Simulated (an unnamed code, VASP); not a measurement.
# The cost of calculations on LiMg

The system is a crystal of composition LiMg. A relaxation of cell and atoms at the r²SCAN level (6 atoms, 8×8×2 k mesh) needed 28 min in VASP, with 1 MPI rank on an Intel Xeon.

Starting cell: 6 atoms, space group P3m1, edges of 3.115, 3.115 and 15.169 Å, angles of 90°, 90° and 120°, 21.24 Å³ per atom. Relaxation of cell and atoms, computed with VASP 6.6.1. Settings: plane waves to 830 eV with PAW (Li_sv, Mg); an 8×8×2 k mesh; no spin polarisation. r²SCAN took 28 min with 1 MPI rank on an Intel Xeon. Result: relaxed volume 21.27 Å³/atom, no gap.

The time of r²SCAN includes a first relaxation with PBE, which took 5.0 min.

The starting cell is the same as at the start above. Relaxation of the atoms, computed with the unnamed code. Settings: plane waves to 420 eV with PAW; a 12×12×4 k mesh; no spin polarisation; PBE. Result: no gap.

Each step of the r²SCAN run was launched with `mpirun -np 1 vasp_std > vasp.out`.

Times are wall-clock times, each measured once on a host shared with other jobs, which makes it rough. The unnamed code was a development build of December 2026. The results hold for the settings shown, and need not be converged.
